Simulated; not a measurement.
# Timings for C5H4BNO: HF and r²SCAN

C5H4BNO (SMILES N#CC1=CC=C(O)B1) has 12 atoms, and is taken here as neutral and with spin multiplicity 1. A run at the r²SCAN-D4/def2-SVP level (132 basis functions) needed 11 s, on 2 threads of an Intel Xeon at 2.5 GHz (Skylake/Cascade Lake). Every run below took under a minute.

Neighbour distances include: C–O 1.34 Å, C–N 1.15 Å, C–C 1.35 to 1.46 Å, B–C 1.56 to 1.61 Å. Single points, computed with an electronic-structure code. Each one ran with 2 threads of an Intel Xeon at 2.5 GHz (Skylake/Cascade Lake).

| Method | Basis | Energy (hartree) | HOMO–LUMO gap (eV) | Wall time | Notes |
| --- | --- | --- | --- | --- | --- |
| r²SCAN-D4 | def2-SVP (132 functions) | −347.22783 | 1.28 | 11 s | no search from other starts |
| HF | STO-3G (44 functions) | −341.21416 | – | 2.4 s |  |

No cost ratio is given, since the runs differ in settings. A busy host probably lengthened the run of HF/STO-3G.

The r²SCAN-D4/def2-SVP run was launched with `dft run input.yaml --threads 2 --pin off --max-ram 5220MiB --events-out events.jsonl --progress --plain --runs-dir runs`.

Each time is the wall time of a single run on a shared host, where other jobs can slow it. The program was a development build of December 2026, and later builds may differ in speed. Unless noted, its times include a search for a lower state from other starts. The results hold for the settings shown, and need not be converged.
